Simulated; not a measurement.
# The cost of calculations on C2H9AlOSi

C2H9AlOSi (SMILES [CH3][Al]([OH])[CH2][SiH3]) has 14 atoms, and is taken here as neutral and with spin multiplicity 1. A run at the CCSD(T)/def2-TZVPP level (303 basis functions) finished in 15 min, on 4 threads of an Arm Neoverse V1.

Neighbour distances include: Al–O 1.70 Å, Si–C 1.86 Å, Al–C 1.94 to 1.95 Å, Si–H 1.49 Å. Single points, run with an electronic-structure code. Each run used 4 threads of an Arm Neoverse V1.

| Method | Basis | Energy (hartree) | Correlation energy (hartree) | HOMO–LUMO gap (eV) | Dipole (D) | Wall time | Notes |
| --- | --- | --- | --- | --- | --- | --- | --- |
| BLYP-D4 | def2-TZVPP (303 functions) | −688.88657 | – | 5.46 | – | 2.7 s |  |
| revPBE-D4 | def2-TZVPP (303 functions) | −688.79268 | – | 5.56 | – | 2.7 s |  |
| B97M-V | def2-TZVPP (303 functions) | −688.78244 | – | 5.99 | – | 12 s |  |
| r²SCAN-D4 | def2-TZVPP (303 functions) | −688.79509 | – | 6.10 | 1.23 | 6.0 s | also forces |
| HSE06-D4 | def2-TZVPP (303 functions) | −688.49821 | – | 6.76 | – | 4.6 s |  |
| PBE0-D4 | def2-TZVPP (303 functions) | −688.52043 | – | 7.52 | – | 4.1 s |  |
| r²SCANh-D4 | def2-TZVPP (303 functions) | −688.78483 | – | 6.82 | – | 7.0 s |  |
| PBE-QIDH | def2-TZVPP (303 functions) | −688.32192 | – | – | – | 8.0 s | 13 frozen orbitals |
| MP2 | def2-QZVPP (581 functions) | −687.74088 | −0.86444 | – | – | 34 s | 13 frozen orbitals |
| RPA@PBE | def2-TZVPP (303 functions) | −688.17434 | −1.38119 | – | – | 11 s | 13 frozen orbitals |
| CCSD(T) | def2-TZVPP (303 functions) | −687.74512 | −0.89266 | – | – | 15 min | 13 frozen orbitals |

On like hardware and at like settings, PBE-QIDH/def2-TZVPP took about 3.0 times as long as BLYP-D4/def2-TZVPP, RPA@PBE/def2-TZVPP about 4.1 times and CCSD(T)/def2-TZVPP about 330 times. No ratio to BLYP-D4/def2-TZVPP is drawn for r²SCAN-D4/def2-TZVPP or MP2/def2-QZVPP, since the runs differ in settings.

The CCSD(T)/def2-TZVPP run was launched with `dft run in.yaml --threads 4 --pin off --events-out ev --progress --plain --max-ram 10444MiB`.

Each time is the wall time of a single run on a host shared with other jobs, which makes it rough. The times of the program are those of a development build of December 2026. Unless noted, its times include a search for a lower state from other starts. Results belong to these settings; their convergence is not shown here.
